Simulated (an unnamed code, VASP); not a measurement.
What r²SCAN cost for YPO4

The system is a periodic cell of composition YPO4. A relaxation of the atoms at the r²SCAN level (24 atoms, 2×2×2 shifted k mesh) finished in 24 s in the unnamed code, on 8 threads of an Arm Neoverse V1.

Starting cell: 24 atoms, space group P1, edges of 6.025, 6.904 and 6.904 Å, angles of 90°, 11.97 Å³ per atom. Relaxation of the atoms, computed with the unnamed code. Settings: plane waves to 500 eV with PAW; a 2×2×2 shifted k mesh; no spin polarisation. r²SCAN took 24 s on 8 threads of an Arm Neoverse V1. Result: gap 6.94 eV.

Another cell: 24 atoms, space group I4_1/amd, edges of 6.001, 6.892 and 6.892 Å, angles of 90°, 11.88 Å³ per atom. Single point with forces and stress, computed with VASP 6.6.1. Settings: plane waves to 600 eV with PAW (O, P, Y_sv); a 2×2×2 shifted k mesh; no spin polarisation; PBEsol. Result: pressure −0.4 GPa, largest force 0.018 eV/Å.

A busy host probably lengthened the run of PBEsol.

The r²SCAN run was launched with:
    dft run input.yaml --threads 8 --pin off --max-ram 14336MiB --backend cpu --events-out ev --progress --plain --runs-dir out

Times are wall-clock times, each measured once on a shared host, where other jobs can slow it. The times of the unnamed code are those of a development build of December 2026. Gaps are read on the k mesh, which can miss the band edges. The results hold for the settings shown, and need not be converged.
